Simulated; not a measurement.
# Timings for CH3Si2: PBE, CCSD(T) and more

CH3Si2 has 6 atoms, and is taken here as neutral and with spin multiplicity 2. A run at the CCSD(T)/def2-TZVPP level (157 basis functions) needed 89 s, on 2 threads of an Arm Neoverse N1. Every run below took under five minutes.

Neighbour distances: Si–Si 2.17 Å, Si–C 1.72 Å, Si–H 1.70 to 1.71 Å, C–H 1.08 Å. Single points, run with an electronic-structure code. Settings: def2-TZVPP (157 functions); unrestricted. Hardware for each run: 2 threads of an Arm Neoverse N1.

| Method | Energy (hartree) | Correlation energy (hartree) | Wall time | Notes |
| --- | --- | --- | --- | --- |
| PBE-D4 | −618.45591 | – | 4.7 s |  |
| r²SCAN-D4 | −618.72032 | – | 12 s |  |
| B3LYP-D4 | −618.84483 | – | 7.0 s |  |
| PBE0-D4 | −618.50565 | – | 7.0 s |  |
| ωB97M-V | −618.72668 | – | 21 s |  |
| CCSD(T) | −617.80487 | −0.43020 | 89 s | 11 frozen orbitals |

No ratio to PBE-D4 is drawn for the higher levels, because of different settings or searches for a lower state. ⟨S²⟩ of the unrestricted determinant reaches 1.05, against 0.75 for a pure spin state.

The CCSD(T) run was launched with `dft run in.yaml --threads 2 --pin off --events-out ev --progress --plain --max-ram 4352MiB`.

Each time is the wall time of a single run on a shared host, where other jobs can slow it. The program was a development build of December 2026, and later builds may differ in speed. Unless noted, its times include a search for a lower state from other starts. Results belong to these settings; their convergence is not shown here.
